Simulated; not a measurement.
# What PBEsol and r²SCAN cost for Cu12In3Al

The system is a crystal of composition Cu12In3Al. A relaxation of cell and atoms at the r²SCAN level (16 atoms, 8×8×8 k mesh) took 4.0 min, on 2 threads of an Arm Neoverse V2. Every run below took under ten minutes.

Starting cell: 16 atoms, space group Im-3m, edges of 6.525 Å, angles of 109.5°, 13.37 Å³ per atom. Relaxation of cell and atoms, computed with an electronic-structure code. Settings: plane waves to 500 eV with PAW; an 8×8×8 k mesh; no spin polarisation. r²SCAN took 4.0 min on 2 threads of an Arm Neoverse V2. Result: relaxed volume 13.39 Å³/atom, no gap.

Starting cell: 16 atoms, space group Im-3m, edges of 6.496 Å, angles of 109.5°, 13.19 Å³ per atom. Relaxation of cell and atoms, computed with an electronic-structure code. Settings: plane waves to 420 eV with PAW; an 8×8×8 k mesh; no spin polarisation. PBEsol took 5.8 min on 2 threads of an Intel Xeon at 2.5 GHz (Skylake/Cascade Lake). Result: relaxed volume 13.21 Å³/atom, no gap.

The r²SCAN run was launched with `dft run input.yaml --threads 2 --pin off --max-ram 5120MiB --backend cpu --events-out ev --progress --plain --runs-dir out`.

Each time is the wall time of a single run on a shared host, where other jobs can slow it. The times of the program are those of a development build of December 2026. Results belong to these settings; their convergence is not shown here.
